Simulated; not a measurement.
How long does PBE0 take for C7H3NO5W?

C7H3NO5W has 17 atoms, and is taken here with a charge of −1 and with spin multiplicity 2. A run at the PBE0-D4/def2-TZVP level (461 basis functions) finished in 2.4 min, on 4 threads of an Arm Neoverse V2. Every run below took under five minutes.

Neighbour distances: W–C 2.05 to 2.13 Å, C–O 1.15 Å, C–N 1.18 to 1.41 Å, C–H 1.10 Å. Single points, computed with an electronic-structure code. Settings: def2-TZVP (461 functions); no search from other starts; core potential. Each run used 4 threads of an Arm Neoverse V2.

Method     Energy (hartree)  Wall time  Notes
PBE-D4     −766.26104        2.8 min    unrestricted; started from an earlier run
r²SCAN-D4  −766.63998        3.1 min    unrestricted; started from an earlier run
HF         −762.30856        4.3 min    restricted open-shell; also forces
PBE0-D4    −766.15961        2.4 min    unrestricted

No ratio to PBE-D4 is drawn for r²SCAN-D4 or PBE0-D4, because of different settings or a start from an earlier run. The highest filled level lies above zero in at least one run, where the extra charge is then held only by the finite basis.

The PBE0-D4 run was launched with:
    dft run in.yaml --threads 4 --pin off --events-out ev --progress --plain --max-ram 6963MiB

Times are wall-clock times, each measured once on a shared host, where other jobs can slow it. The program was a development build of December 2026, and later builds may differ in speed. Results belong to these settings; their convergence is not shown here.
